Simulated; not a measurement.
# CFSSi: results and run times by method

CFSSi (SMILES F[Si]1=[C-]S1) has 4 atoms, and is taken here with a charge of −1 and with spin multiplicity 1. A run at the CCSD(T)/def2-SVPD level (94 basis functions) needed 11 s, on 1 thread of an Arm Neoverse V1. Every run below took under a minute.

Neighbour distances: Si–S 2.30 Å, Si–F 1.73 Å, C–S 1.71 Å, Si–C 1.96 Å. Single points, run with an electronic-structure code. Each run used 1 thread of an Arm Neoverse V1.

| Method | Basis | Energy (hartree) | Correlation energy (hartree) | Wall time | Notes |
| --- | --- | --- | --- | --- | --- |
| MP2 | def2-TZVPPD (176 functions) | −824.52082 | −0.68687 | 6.3 s | 12 frozen orbitals |
| CCSD(T) | def2-SVPD (94 functions) | −824.03941 | −0.60673 | 11 s | 12 frozen orbitals |

No cost ratio is given, since the runs differ in settings.

Another geometry was used too. Neighbour distances: Si–S 2.48 Å, Si–F 1.74 Å, C–S 1.71 Å, Si–C 1.91 Å. Single point, run with an electronic-structure code. Settings: def2-SVPD (94 functions); no search from other starts. r²SCAN-D4 took 2.6 s on 1 thread of an Arm Neoverse V1. Result: energy −825.21028 hartree.

The CCSD(T)/def2-SVPD run was launched with `dft run input.yaml --threads 1 --pin off --max-ram 2610MiB --events-out events.jsonl --progress --plain --runs-dir runs`.

Times are wall-clock times, each measured once on a host shared with other jobs, which makes it rough. The program was a development build of December 2026, and later builds may differ in speed. Unless noted, its times include a search for a lower state from other starts. The results hold for the settings shown, and need not be converged.
